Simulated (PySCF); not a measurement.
# Timings for C5H9NPSi: B3LYP and PBE0

C5H9NPSi (SMILES [PH3+][SiH2]c1ccncc1) has 17 atoms, and is taken here with a charge of +1 and with spin multiplicity 1. An NMR calculation at the PBE0/pcSseg-1 level (195 basis functions) took 30 s in PySCF, on 1 thread of an Arm Neoverse V2. Every run below took under a minute.

Neighbour distances include: Si–P 2.38 Å, Si–C 1.89 Å, C–N 1.32 Å, C–C 1.39 to 1.40 Å. NMR calculations with field gradients and a triplet excitation, run with PySCF 2.14.0 (with in-house routines). Settings: density fitting. Hardware for each run: 1 thread of an Arm Neoverse V2.

| Method | Basis | Mean C shielding (ppm) | Mean H shielding (ppm) | HOMO–LUMO gap (eV) | Wall time |
| --- | --- | --- | --- | --- | --- |
| B3LYP | pcseg-1 (165 functions) | 51.6 | 25.43 | 4.58 | 22 s |
| PBE0 | pcSseg-1 (195 functions) | 44.3 | 25.10 | 5.00 | 30 s |

No ratio is drawn from the two times, since the runs differ in settings.

Each time is the wall time of a single run on a host shared with other jobs, which makes it rough. Results belong to these settings; their convergence is not shown here.
